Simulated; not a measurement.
# What PBE and HSE06 cost for Si16C17NH5

The system is a slab of composition Si16C17NH5. A run at the HSE06-D3(BJ) level (39 atoms, 3×2×1 k mesh) needed 84 s, on 8 threads of an Intel Xeon 6975P-C (Granite Rapids). Every run below took under five minutes.

Cell: 39 atoms, edges of 6.166, 8.720 and 20.124 Å, angles of 90°. Single points, run with an electronic-structure code. Settings: a 3×2×1 k mesh; no spin polarisation. Each one ran with 8 threads of an Intel Xeon 6975P-C (Granite Rapids).
- PBE-D3(BJ) (plane waves to 420 eV with PAW; also forces): 3.9 s; gap 0.33 eV, largest force 3.425 eV/Å
- RPBE (plane waves to 420 eV with PAW; also forces): 3.5 s; gap 0.34 eV, largest force 3.303 eV/Å
- r²SCAN+rVV10 (plane waves to 500 eV with PAW; also forces): 62 s; gap 0.47 eV, largest force 3.820 eV/Å
- HSE06-D3(BJ) (plane waves to 420 eV with PAW): 84 s; gap 0.94 eV

No ratio to PBE-D3(BJ) is drawn for r²SCAN+rVV10 or HSE06-D3(BJ), since the runs differ in settings. The gap is 0.61 eV wider with HSE06-D3(BJ) than with PBE-D3(BJ). The forces show that the atoms are well away from equilibrium.

The HSE06-D3(BJ) run was launched with `dft run input.yaml --threads 8 --pin off --max-ram 15360MiB --backend cpu --events-out ev --progress --plain --runs-dir out`.

Each time is the wall time of a single run on a shared host, where other jobs can slow it. The times of the program are those of a development build of December 2026. Gaps lie between the cell's highest filled and lowest empty level on the k mesh. Results belong to these settings; their convergence is not shown here.
